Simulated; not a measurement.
BSiH2OCl at 11 levels of theory: results, times and hardware

BSiH2OCl has 6 atoms, and is taken here as neutral and with spin multiplicity 1. A run at the CCSD(T)/def2-SVP level (74 basis functions) needed 2.3 s, on 1 thread of an Arm Neoverse V2.

Neighbour distances: Si–O 2.06 Å, B–Cl 1.68 Å, B–O 1.21 Å, Si–H 1.53 Å. Single points, run with an electronic-structure code. Settings: def2-SVP (74 functions). Each one ran with 1 thread of an Arm Neoverse V2.

Method   Energy (hartree)  Correlation energy (hartree)  Wall time  Notes
BLYP     −850.64572        –                             1.1 s
PBE      −850.21130        –                             1.1 s
r²SCAN   −850.55519        –                             2.5 s
HF       −848.84582        –                             0.44 s
B3LYP    −850.70940        –                             1.5 s
PBE0-D4  −850.28007        –                             1.5 s
ωB97M-V  −850.59715        –                             7.8 s
B2PLYP   −850.30480        –                             2.5 s      12 frozen orbitals
MP2      −849.33199        −0.48617                      0.62 s     12 frozen orbitals
RPA@PBE  −849.60339        −0.79993                      2.0 s      12 frozen orbitals
CCSD(T)  −849.38447        −0.53865                      2.3 s      12 frozen orbitals

On like hardware and at like settings, ωB97M-V took about 7.2 times as long as PBE, B2PLYP about 2.3 times and RPA@PBE about 1.9 times. No ratio to PBE is drawn for MP2 or CCSD(T), because of different settings or a very short run. MP2 gives 90 % of the correlation energy of CCSD(T).

The CCSD(T) run was launched with:
    dft run in.yaml --threads 1 --pin off --max-ram 3480MiB --events-out events.jsonl --progress --plain --runs-dir runs

Times are wall-clock times, each measured once on a shared host, where other jobs can slow it. The program was a development build of December 2026, and later builds may differ in speed. Unless noted, its times include a search for a lower state from other starts. Results belong to these settings; their convergence is not shown here.
